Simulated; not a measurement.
# What PBE and CCSD(T) cost for CH5FGeO2

CH5FGeO2 (SMILES [OH][GeH]([OH])[CH2]F) has 10 atoms, and is taken here as neutral and with spin multiplicity 1. A run at the CCSD(T)/def2-TZVPP level (242 basis functions) finished in 4.5 min, on 4 threads of an Arm Neoverse V1. Every run below took under five minutes.

Neighbour distances include: Ge–O 1.78 Å, Ge–C 1.96 Å, C–F 1.39 Å, Ge–H 1.53 Å. Single points, run with an electronic-structure code. Hardware for each run: 4 threads of an Arm Neoverse V1.

| Method | Basis | Energy (hartree) | Correlation energy (hartree) | HOMO–LUMO gap (eV) | Dipole (D) | Wall time | Notes |
| --- | --- | --- | --- | --- | --- | --- | --- |
| PBE-D4 | def2-TZVPP (242 functions) | −2367.96323 | – | 6.15 | 1.32 | 2.5 s | also forces |
| r²SCAN-D4 | def2-TZVPP (242 functions) | −2368.43578 | – | 6.97 | 1.37 | 5.5 s | also forces |
| PBE0-D4 | def2-TZVPP (242 functions) | −2368.01987 | – | 8.62 | – | 3.1 s |  |
| ωB97M-V | def2-TZVPP (242 functions) | −2368.37411 | – | 12.53 | 1.38 | 12 s | also forces |
| ωB97X-V | def2-TZVPP (242 functions) | −2368.29592 | – | 13.01 | – | 8.5 s |  |
| B2PLYP | def2-TZVPP (242 functions) | −2368.02961 | – | – | – | 5.5 s | 13 frozen orbitals |
| MP2 | def2-QZVPP (467 functions) | −2367.03793 | −1.49766 | – | – | 25 s | 13 frozen orbitals |
| CCSD(T) | def2-TZVPP (242 functions) | −2366.69989 | −1.21538 | – | – | 4.5 min | 13 frozen orbitals |

With matching settings and hardware, r²SCAN-D4/def2-TZVPP took about 2.2 times as long as PBE-D4/def2-TZVPP, and ωB97M-V/def2-TZVPP about 4.8 times. No ratio to PBE-D4/def2-TZVPP is drawn for the other higher levels, since the runs differ in settings.

The CCSD(T)/def2-TZVPP run was launched with `dft run in.yaml --threads 4 --pin off --events-out ev --progress --plain --max-ram 10444MiB`.

Times are wall-clock times, each measured once on a shared host, where other jobs can slow it. The times of the program are those of a development build of December 2026. Unless noted, its times include a search for a lower state from other starts. The results hold for the settings shown, and need not be converged.
